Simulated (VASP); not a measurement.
# What PBE and r²SCAN cost for CmGa

The system is a crystal of composition CmGa. A run at the r²SCAN level (2 atoms, 10×10×10 k mesh) took 9.7 min in VASP, with 1 MPI rank on an Intel Xeon.

Cell: 2 atoms, space group Pm-3m, edges of 3.620 Å, angles of 90°, 23.71 Å³ per atom. Single points with populations, run with VASP 6.6.1. Settings: spin-polarised. Hardware for each run: 1 MPI rank on an Intel Xeon.

| Method | Basis | k mesh | Gap (eV) | Pressure (GPa) | Net moment (μB) | Wall time |
| --- | --- | --- | --- | --- | --- | --- |
| PBE | PAW (Cm, Ga_d), 500 eV | 6×6×6 | none | −0.3 | 7.04 | 54 s |
| r²SCAN | PAW (Cm, Ga_d), 800 eV | 10×10×10 | none | −0.6 | 7.23 | 9.7 min |

No ratio is drawn from the two times, since the runs differ in settings. The time of r²SCAN includes a first step with PBE, which took 3.9 min.

Each step of the r²SCAN run was launched with `mpirun -np 1 vasp_std > vasp.out`.

Each time is the wall time of a single run on a shared host, where other jobs can slow it. Some runs may not have reached the lowest state. Results belong to these settings; their convergence is not shown here.
